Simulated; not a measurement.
# What r²SCAN and CCSD(T) cost for C5H3BrO2S

C5H3BrO2S (SMILES O=C(O)c1ccc(Br)s1) has 12 atoms, and is taken here as neutral and with spin multiplicity 1. A run at the CCSD(T)/def2-SVP level (163 basis functions) needed 91 s, on 4 threads of an Arm Neoverse V1.

Neighbour distances include: C–Br 1.86 Å, C–S 1.72 to 1.73 Å, C–O 1.20 to 1.34 Å, C–C 1.38 to 1.47 Å. Single points, run with an electronic-structure code. Each run used 4 threads of an Arm Neoverse V1.
- MP2 (def2-TZVPP, 349 functions; 21 frozen orbitals): 17 s; energy −3312.59724 hartree, correlation energy −1.69294 hartree
- CCSD(T) (def2-SVP, 163 functions; 21 frozen orbitals): 91 s; energy −3311.50101 hartree, correlation energy −1.44982 hartree

No ratio is drawn from the two times, since the runs differ in settings.

Another geometry was used too. Neighbour distances include: C–Br 1.87 Å, C–S 1.73 Å, C–O 1.21 to 1.34 Å, C–C 1.37 to 1.46 Å. Single point, run with an electronic-structure code. Settings: def2-SVP (163 functions); no search from other starts. r²SCAN-D4 took 3.3 s on 4 threads of an Arm Neoverse V1. Result: energy −3314.24285 hartree.

The CCSD(T)/def2-SVP run was launched with `dft run input.yaml --threads 4 --pin off --max-ram 7830MiB --events-out events.jsonl --progress --plain --runs-dir runs`.

Times are wall-clock times, each measured once on a shared host, where other jobs can slow it. The program was a development build of December 2026, and later builds may differ in speed. Unless noted, its times include a search for a lower state from other starts. Results belong to these settings; their convergence is not shown here.
